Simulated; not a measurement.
# What r²SCAN and CCSD(T) cost for C6H5N3

C6H5N3 (SMILES Cc1cnc(C#N)cn1) has 14 atoms, and is taken here as neutral and with spin multiplicity 1. A run at the CCSD(T)/def2-SVP level (151 basis functions) took 94 s, on 2 threads of an Arm Neoverse V1. Every run below took under five minutes.

Neighbour distances: C–N 1.16 to 1.34 Å, C–C 1.40 to 1.50 Å, C–H 1.10 Å. Single points, run with an electronic-structure code. Hardware for each run: 2 threads of an Arm Neoverse V1.

| Method | Basis | Energy (hartree) | Correlation energy (hartree) | Wall time | Notes |
| --- | --- | --- | --- | --- | --- |
| MP2 | def2-TZVPP (349 functions) | −395.10400 | −1.51555 | 26 s | 9 frozen orbitals |
| CCSD(T) | def2-SVP (151 functions) | −394.48597 | −1.34012 | 94 s | 9 frozen orbitals |

No ratio is drawn from the two times, since the runs differ in settings.

Another geometry was used too. Neighbour distances: C–N 1.15 to 1.34 Å, C–C 1.40 to 1.49 Å, C–H 1.08 to 1.09 Å. Single point, run with an electronic-structure code. Settings: def2-SVP (151 functions); no search from other starts. r²SCAN-D4 took 4.2 s on 2 threads of an Arm Neoverse V1. Result: energy −395.35576 hartree, HOMO–LUMO gap 3.57 eV.

The CCSD(T)/def2-SVP run was launched with `dft run input.yaml --threads 2 --pin off --max-ram 5220MiB --events-out events.jsonl --progress --plain --runs-dir runs`.

Times are wall-clock times, each measured once on a host shared with other jobs, which makes it rough. The times of the program are those of a development build of December 2026. Unless noted, its times include a search for a lower state from other starts. The results hold for the settings shown, and need not be converged.
